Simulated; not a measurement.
# CH9GaSi2: results and run times by method

CH9GaSi2 has 13 atoms, and is taken here as neutral and with spin multiplicity 1. A run at the CCSD(T)/def2-TZVPP level (289 basis functions) finished in 5.7 min, on 4 threads of an Arm Neoverse V1.

Neighbour distances: Ga–C 2.04 Å, Si–Si 2.34 Å, Si–H 1.49 to 1.50 Å, C–H 1.10 Å. No bond of normal length joins CH3Ga and Si2H6, which come within 2.48 Å. Single points, run with an electronic-structure code. Each one ran with 4 threads of an Arm Neoverse V1.

| Method | Basis | Energy (hartree) | Correlation energy (hartree) | HOMO–LUMO gap (eV) | Dipole (D) | Wall time | Notes |
| --- | --- | --- | --- | --- | --- | --- | --- |
| PBE-D4 | def2-TZVPP (289 functions) | −2546.69640 | – | 2.55 | 0.82 | 3.8 s | also forces |
| r²SCAN-D4 | def2-TZVPP (289 functions) | −2547.25480 | – | 2.92 | 0.95 | 7.5 s | also forces |
| PBE0-D4 | def2-TZVPP (289 functions) | −2546.80394 | – | 4.23 | – | 5.5 s |  |
| ωB97M-V | def2-TZVPP (289 functions) | −2547.15455 | – | 7.96 | 0.86 | 21 s | also forces |
| ωB97X-V | def2-TZVPP (289 functions) | −2547.06845 | – | 8.22 | – | 14 s |  |
| B2PLYP | def2-TZVPP (289 functions) | −2546.69514 | – | – | – | 9.5 s | 20 frozen orbitals |
| MP2 | def2-QZVPP (556 functions) | −2545.21784 | −0.93739 | – | – | 44 s | 20 frozen orbitals |
| CCSD(T) | def2-TZVPP (289 functions) | −2544.97111 | −0.75079 | – | – | 5.7 min | 20 frozen orbitals |

With matching settings and hardware, r²SCAN-D4/def2-TZVPP took about 2.0 times as long as PBE-D4/def2-TZVPP, and ωB97M-V/def2-TZVPP about 5.5 times. No ratio to PBE-D4/def2-TZVPP is drawn for the other higher levels, since the runs differ in settings.

The CCSD(T)/def2-TZVPP run was launched with `dft run in.yaml --threads 4 --pin off --events-out ev --progress --plain --max-ram 10444MiB`.

Each time is the wall time of a single run on a shared host, where other jobs can slow it. The program was a development build of December 2026, and later builds may differ in speed. Unless noted, its times include a search for a lower state from other starts. The results hold for the settings shown, and need not be converged.
